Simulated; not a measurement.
# Timings for C4H8Be: HF and r²SCAN

C4H8Be has 13 atoms, and is taken here as neutral and with spin multiplicity 1. A run at the r²SCAN-D4/def2-SVP level (105 basis functions) finished in 1.6 s, on 2 threads of an Arm Neoverse V2. Every run below took under ten seconds.

Neighbour distances: C–C 1.40 to 1.49 Å, Be–C 1.85 to 1.87 Å, C–H 1.08 to 1.09 Å, Be–H 1.27 Å. Single points, run with an electronic-structure code. Each one ran with 2 threads of an Arm Neoverse V2.

| Method | Basis | Energy (hartree) | Wall time | Notes |
| --- | --- | --- | --- | --- |
| r²SCAN-D4 | def2-SVP (105 functions) | −171.70185 | 1.6 s | no search from other starts |
| HF | STO-3G (33 functions) | −168.66520 | 0.12 s |  |

No cost ratio is given, since the runs differ in settings.

The r²SCAN-D4/def2-SVP run was launched with `dft run input.yaml --threads 2 --pin off --max-ram 4350MiB --events-out events.jsonl --progress --plain --runs-dir runs`.

Each time is the wall time of a single run on a shared host, where other jobs can slow it. The program was a development build of December 2026, and later builds may differ in speed. Unless noted, its times include a search for a lower state from other starts. Results belong to these settings; their convergence is not shown here.
